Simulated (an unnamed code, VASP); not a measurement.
# Ca2HfS4: results and run times by method

The system is a crystal of composition Ca2HfS4. A relaxation of cell and atoms at the r²SCAN+rVV10 level (7 atoms, 6×6×6 k mesh) took 90 min in VASP, with 1 MPI rank on an Intel Xeon.

Starting cell: 7 atoms, space group I-42m, edges of 6.073 Å, angles of 110.7°, 110.7° and 107°, 24.60 Å³ per atom. Relaxation of cell and atoms, run with VASP 6.6.1. Settings: plane waves to 550 eV with PAW (Ca_sv, Hf_pv, S); a 6×6×6 k mesh; no spin polarisation. r²SCAN+rVV10 took 90 min with 1 MPI rank on an Intel Xeon. Result: relaxed volume 25.21 Å³/atom, gap 2.22 eV.

The time of r²SCAN+rVV10 includes a first relaxation with PBE, which took 31 min.

Starting cell: 7 atoms, space group I-42m, edges of 6.789 Å, angles of 126.7°, 126.7° and 78.8°, 27.82 Å³ per atom. Relaxation of cell and atoms, run with the unnamed code. Further output: fields on a grid. Settings: plane waves to 420 eV with PAW; a 6×6×6 k mesh; no spin polarisation; PBEsol. Result: relaxed volume 24.60 Å³/atom, gap 1.73 eV.

Each step of the r²SCAN+rVV10 run was launched with `mpirun -np 1 vasp_std > vasp.out`.

Each time is the wall time of a single run on a host shared with other jobs, which makes it rough. Gaps are read on the k mesh, which can miss the band edges. The results hold for the settings shown, and need not be converged.
